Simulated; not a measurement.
# InH2S2F: results and run times by method

InH2S2F (SMILES F[S][InH][SH]) has 6 atoms, and is taken here as neutral and with spin multiplicity 1. A run at the r²SCAN-D4/def2-SVP level (86 basis functions) took 2.9 s, on 2 threads of an Arm Neoverse N1. Every run below took under ten seconds.

Neighbour distances: In–S 2.41 to 2.47 Å, S–F 1.70 Å, In–H 1.75 Å, S–H 1.33 Å. Single points, computed with an electronic-structure code. Each run used 2 threads of an Arm Neoverse N1.
- r²SCAN-D4 (def2-SVP, 86 functions; no search from other starts; core potential): 2.9 s; energy −1087.21607 hartree, HOMO–LUMO gap 3.30 eV
- HF (STO-3G, 52 functions): 0.77 s; energy −6568.45986 hartree

No ratio is drawn from the two times, since the runs differ in settings.

The r²SCAN-D4/def2-SVP run was launched with `dft run input.yaml --threads 2 --pin off --max-ram 5220MiB --events-out events.jsonl --progress --plain --runs-dir runs`.

Times are wall-clock times, each measured once on a shared host, where other jobs can slow it. The program was a development build of December 2026, and later builds may differ in speed. Unless noted, its times include a search for a lower state from other starts. Results belong to these settings; their convergence is not shown here.
